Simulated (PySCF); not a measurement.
# What B97-2 and PBE0 cost for C7H10OS

C7H10OS (SMILES C=CC1C=CS(=O)CC1) has 19 atoms, and is taken here as neutral and with spin multiplicity 1. An NMR calculation at the PBE0/pcSseg-1 level (210 basis functions) took 81 s in PySCF, on 1 thread of an Arm Neoverse N1. Every run below took under five minutes.

Neighbour distances: S–O 1.50 Å, C–S 1.80 to 1.83 Å, C–C 1.33 to 1.53 Å, C–H 1.09 to 1.11 Å. NMR calculations, run with PySCF 2.14.0 (with in-house routines). Settings: pcSseg-1 (210 functions); density fitting. Hardware for each run: 1 thread of an Arm Neoverse N1.
- B97-2: 62 s; mean C shielding 87.1 ppm, mean H shielding 27.38 ppm, HOMO–LUMO gap 5.31 eV
- PBE0 (also field gradients and fields on a grid): 81 s; mean C shielding 85.8 ppm, mean H shielding 27.24 ppm, HOMO–LUMO gap 5.61 eV

No cost ratio is given, since the runs differ in settings.

Each time is the wall time of a single run on a host shared with other jobs, which makes it rough. The results hold for the settings shown, and need not be converged.
